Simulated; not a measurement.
C2HGa: results and run times by method

C2HGa (SMILES [C]1#[C][GaH]1) has 4 atoms, and is taken here as neutral and with spin multiplicity 1. A run at the CCSD(T)/def2-TZVPP level (124 basis functions) took 9.0 s, on 2 threads of an Arm Neoverse V2. Every run below took under ten seconds.

Neighbour distances: Ga–C 1.92 Å, C–C 1.27 Å, Ga–H 1.53 Å. Single points, run with an electronic-structure code. Settings: def2-TZVPP (124 functions). Each one ran with 2 threads of an Arm Neoverse V2.

Method     Energy (hartree)  Correlation energy (hartree)  HOMO–LUMO gap (eV)  Wall time  Notes
PBE-D4     −2001.14647       –                             –                   0.90 s
r²SCAN-D4  −2001.47719       –                             –                   2.5 s
B3LYP-D4   −2001.59101       –                             –                   1.4 s
PBE0-D4    −2001.18483       –                             4.83                1.4 s
ωB97M-V    −2001.41113       –                             –                   4.2 s
CCSD(T)    −1999.97994       −0.53597                      –                   9.0 s      11 frozen orbitals

At the same numerical settings on the same kind of machine, ωB97M-V took about 1.7 times as long as r²SCAN-D4, and CCSD(T) about 3.6 times.

The CCSD(T) run was launched with:
    dft run in.yaml --threads 2 --pin off --events-out ev --progress --plain --max-ram 4352MiB

Times are wall-clock times, each measured once on a shared host, where other jobs can slow it. The times of the program are those of a development build of December 2026. Unless noted, its times include a search for a lower state from other starts. Results belong to these settings; their convergence is not shown here.
